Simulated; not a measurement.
# Timings for GaBi2Sb3S: PBE and r²SCAN

The system is a crystal of composition GaBi2Sb3S. A run at the r²SCAN level (7 atoms, 8×8×4 k mesh) took 1.7 min, on 1 thread of an Arm Neoverse V1. Every run below took under five minutes.

Cell: 7 atoms, space group P4mm, edges of 4.384, 4.384 and 11.253 Å, angles of 90°, 30.89 Å³ per atom. Single points with forces and stress, computed with an electronic-structure code. Settings: no spin polarisation. Hardware for each run: 1 thread of an Arm Neoverse V1.
- PBE (plane waves to 420 eV with PAW; 6×6×2 mesh): 19 s; no gap, pressure 0.0 GPa, largest force 0.120 eV/Å
- r²SCAN (plane waves to 500 eV with PAW; 8×8×4 mesh): 1.7 min; no gap, pressure −1.0 GPa, largest force 0.221 eV/Å

No cost ratio is given, since the runs differ in settings.

The r²SCAN run was launched with `dft run input.yaml --threads 1 --pin off --max-ram 2560MiB --backend cpu --events-out ev --progress --plain --runs-dir out`.

Times are wall-clock times, each measured once on a host shared with other jobs, which makes it rough. The program was a development build of December 2026, and later builds may differ in speed. Results belong to these settings; their convergence is not shown here.
